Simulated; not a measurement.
# The cost of calculations on Ti2H4O4I4

Ti2H4O4I4 has 14 atoms, and is taken here as neutral and with spin multiplicity 1. A run at the CCSD(T)/def2-SVP level (212 basis functions) took 15 s, on one NVIDIA H100 GPU and 4 threads of an AMD EPYC 7R13 (Zen 3).

Neighbour distances: Ti–I 2.56 to 3.66 Å, Ti–Ti 3.09 Å, Ti–O 1.75 to 2.24 Å, O–H 0.97 Å. Single points, run with an electronic-structure code. Settings: core potential. Each one ran with one NVIDIA H100 GPU and 4 threads of an AMD EPYC 7R13 (Zen 3).

| Method | Basis | Energy (hartree) | Dipole (D) | Wall time | Notes |
| --- | --- | --- | --- | --- | --- |
| LDA | def2-TZVPP | −3185.90079 | 3.28 | 3.5 s | also forces |
| PBE-D4 | def2-TZVPP | −3192.95869 | 3.44 | 4.2 s | also forces |
| B97M-V | def2-TZVPP | −3193.13290 | 3.54 | 5.4 s | also forces |
| r²SCAN-D4 | def2-TZVPP | −3194.00709 | 3.73 | 4.9 s | also forces |
| B3LYP-D4 | def2-TZVPP | −3194.14772 | 3.70 | 5.0 s | also forces |
| PBE0-D4 | def2-TZVPP | −3193.04626 | 3.80 | 4.6 s | also forces |
| ωB97M-V | def2-TZVPP | −3193.41200 | 4.06 | 7.7 s | also forces |
| PBE-QIDH | def2-TZVPP | −3192.16466 | – | 7.1 s |  |
| MP2 | def2-TZVPP | −3189.69282 | – | 4.4 s |  |
| CCSD(T) | def2-SVP (212 functions) | −3187.14866 | – | 15 s |  |

No ratio to PBE-D4/def2-TZVPP is drawn for the higher levels, because of different settings or a GPU on a shared host.

Each time is the wall time of a single run on a shared host, where other jobs can slow it. Other jobs may have used the GPU too. The times of the program are those of a development build of December 2026. Unless noted, its times include a search for a lower state from other starts. The results hold for the settings shown, and need not be converged.
